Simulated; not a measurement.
# How long does CCSDT(Q) take for Si2NH?

Si2NH has 4 atoms, and is taken here as neutral and with spin multiplicity 5, which need not be its ground state. A run at the CCSDT(Q)/cc-pVDZ level (55 basis functions) finished in 3.6 min, on 1 thread of an Arm Neoverse N1. Every run below took under five minutes.

Neighbour distances: Si–N 1.59 to 1.66 Å, Si–H 1.50 Å. Single points, run with an electronic-structure code. Each run used 1 thread of an Arm Neoverse N1.

| Method | Basis | Energy (hartree) | Correlation energy (hartree) | Dipole (D) | Wall time | Notes |
| --- | --- | --- | --- | --- | --- | --- |
| PBE | cc-pVDZ (55 functions) | −633.74798 | – | – | 14 s | unrestricted |
| r²SCAN | cc-pVDZ (55 functions) | −634.03130 | – | 0.06 | 22 s | unrestricted; also forces |
| HF | cc-pVDZ (55 functions) | −632.71196 | – | – | 4.9 s | unrestricted |
| B3LYP | cc-pVDZ (55 functions) | −634.13227 | – | – | 6.0 s | unrestricted |
| PBE0 | cc-pVDZ (55 functions) | −633.79546 | – | 0.08 | 5.5 s | unrestricted; also forces |
| ωB97X-V | cc-pVDZ (55 functions) | −633.96036 | – | – | 23 s | unrestricted |
| PBE-QIDH | cc-pVDZ (55 functions) | −633.57939 | – | – | 4.9 s | 11 frozen orbitals; unrestricted |
| MP2 | 6-31G (37 functions) | −632.76180 | −0.16165 | – | 3.1 s | no frozen orbitals; unrestricted |
| RPA@PBE | cc-pVDZ (55 functions) | −633.16399 | −0.50220 | – | 20 s | 11 frozen orbitals; unrestricted |
| MRCISD+Q(10,8) | 6-31G (37 functions) | −632.78684 | – | – | 13 s | frozen core; restricted open-shell; density fitting |
| CCSD(T) | cc-pVDZ (55 functions) | −633.02289 | −0.31093 | – | 56 s | 11 frozen orbitals; unrestricted; also forces |
| CCSDT(Q) | cc-pVDZ (55 functions) | −633.02734 | −0.31538 | – | 3.6 min | 11 frozen orbitals; unrestricted |

No ratio to PBE/cc-pVDZ is drawn for the higher levels, because of different settings or searches for a lower state. ⟨S²⟩ of the unrestricted determinant reaches 6.33, against 6.00 for a pure spin state. CCSDT(Q)/cc-pVDZ lies 4.45 millihartree below CCSD(T)/cc-pVDZ. The T1 diagnostic reaches 0.066, so coupled cluster is less dependable here than usual.

The CCSDT(Q)/cc-pVDZ run was launched with `dft run in.yaml --threads 1 --pin off --events-out ev --progress --plain --max-ram 2393MiB`.

Times are wall-clock times, each measured once on a shared host, where other jobs can slow it. The program was a development build of December 2026, and later builds may differ in speed. Unless noted, its times include a search for a lower state from other starts. The results hold for the settings shown, and need not be converged.
